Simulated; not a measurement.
# The cost of calculations on C8H10O

C8H10O (SMILES CCOc1ccccc1) has 19 atoms, and is taken here as neutral and with spin multiplicity 1. A run at the CCSD(T)/def2-TZVPP level (419 basis functions) needed 32 s, on one NVIDIA H100 GPU and 2 threads of an AMD EPYC 7R13 (Zen 3). Every run below took under a minute.

Neighbour distances: C–O 1.35 to 1.41 Å, C–C 1.38 to 1.51 Å, C–H 1.08 to 1.10 Å. Single points, computed with an electronic-structure code. Hardware for each run: one NVIDIA H100 GPU and 2 threads of an AMD EPYC 7R13 (Zen 3).

| Method | Basis | Energy (hartree) | Correlation energy (hartree) | HOMO–LUMO gap (eV) | Dipole (D) | Wall time | Notes |
| --- | --- | --- | --- | --- | --- | --- | --- |
| LDA | def2-TZVPP (419 functions) | −382.81544 | – | 4.25 | – | 2.2 s |  |
| revPBE-D4 | def2-TZVPP (419 functions) | −386.17634 | – | 4.32 | – | 2.3 s |  |
| B97M-V | def2-TZVPP (419 functions) | −386.23158 | – | 4.72 | – | 3.6 s |  |
| r²SCAN-D4 | def2-TZVPP (419 functions) | −386.01711 | – | 4.65 | 1.40 | 3.3 s | also forces |
| HSE06-D4 | def2-TZVPP (419 functions) | −385.76894 | – | 5.46 | – | 2.4 s |  |
| PBE0-D4 | def2-TZVPP (419 functions) | −385.79156 | – | 6.23 | – | 2.2 s |  |
| r²SCANh-D4 | def2-TZVPP (419 functions) | −385.99930 | – | 5.37 | – | 2.6 s |  |
| B2PLYP | def2-TZVPP (419 functions) | −385.90252 | – | – | – | 4.2 s | 9 frozen orbitals |
| MP2 | def2-QZVPP (813 functions) | −385.41099 | −1.62615 | – | – | 7.5 s | 9 frozen orbitals |
| RPA@PBE | def2-TZVPP (419 functions) | −386.12076 | −2.43702 | – | – | 4.0 s | 9 frozen orbitals |
| CCSD(T) | def2-TZVPP (419 functions) | −385.41275 | −1.64463 | – | – | 32 s | 9 frozen orbitals |

No ratio to LDA/def2-TZVPP is drawn for the higher levels, because of different settings or a GPU on a shared host.

The CCSD(T)/def2-TZVPP run was launched with `dft run in.yaml --threads 2 --pin off --events-out ev --progress --plain --max-ram 22528MiB --backend cuda --devices 0, --max-vram 18GiB`.

Times are wall-clock times, each measured once on a host shared with other jobs, which makes it rough. Other jobs may have used the GPU too. The times of the program are those of a development build of December 2026. Unless noted, its times include a search for a lower state from other starts. Results belong to these settings; their convergence is not shown here.
